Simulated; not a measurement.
# Sr3S4 at 8 levels of theory: results, times and hardware

Sr3S4 has 7 atoms, and is taken here as neutral and with spin multiplicity 1. A run at the CCSD(T)/def2-SVP level (141 basis functions) finished in 19 s, on 4 threads of an Intel Xeon Platinum 8581C (Emerald Rapids), building on an earlier run. Every run below took under a minute.

Neighbour distances: Sr–Sr 4.25 to 4.49 Å, Sr–S 2.68 to 2.86 Å, S–S 2.21 Å. Single points, computed with an electronic-structure code. Settings: no search from other starts; core potential; started from an earlier run. Hardware for each run: 4 threads of an Intel Xeon Platinum 8581C (Emerald Rapids).

| Method | Basis | Energy (hartree) | Correlation energy (hartree) | HOMO–LUMO gap (eV) | Dipole (D) | Wall time | Notes |
| --- | --- | --- | --- | --- | --- | --- | --- |
| BLYP-D4 | def2-TZVP (247 functions) | −1685.22629 | – | 2.21 | – | 2.9 s |  |
| PBE-D4 | def2-TZVP (247 functions) | −1684.64873 | – | 2.38 | 0.89 | 3.7 s | also forces |
| r²SCAN-D4 | def2-TZVP (247 functions) | −1685.26526 | – | 3.02 | – | 6.5 s |  |
| BHLYP-D4 | def2-TZVP (247 functions) | −1685.15465 | – | 5.16 | – | 6.0 s |  |
| PBE0-D4 | def2-TZVP (247 functions) | −1684.75568 | – | 3.94 | – | 6.0 s |  |
| ωB97M-V | def2-TZVP (247 functions) | −1685.05306 | – | 6.77 | – | 14 s |  |
| MP2 | def2-TZVP (247 functions) | −1682.78793 | −1.18214 | – | – | 5.5 s | 20 frozen orbitals |
| CCSD(T) | def2-SVP (141 functions) | −1681.86907 | −0.81831 | – | – | 19 s | 20 frozen orbitals |

No ratio to PBE-D4/def2-TZVP is drawn for the higher levels, since the runs differ in settings.

The CCSD(T)/def2-SVP run was launched with `dft run in.yaml --threads 4 --pin off --events-out ev --progress --plain --max-ram 4787MiB`.

Each time is the wall time of a single run on a host shared with other jobs, which makes it rough. The times of the program are those of a development build of December 2026. The results hold for the settings shown, and need not be converged.
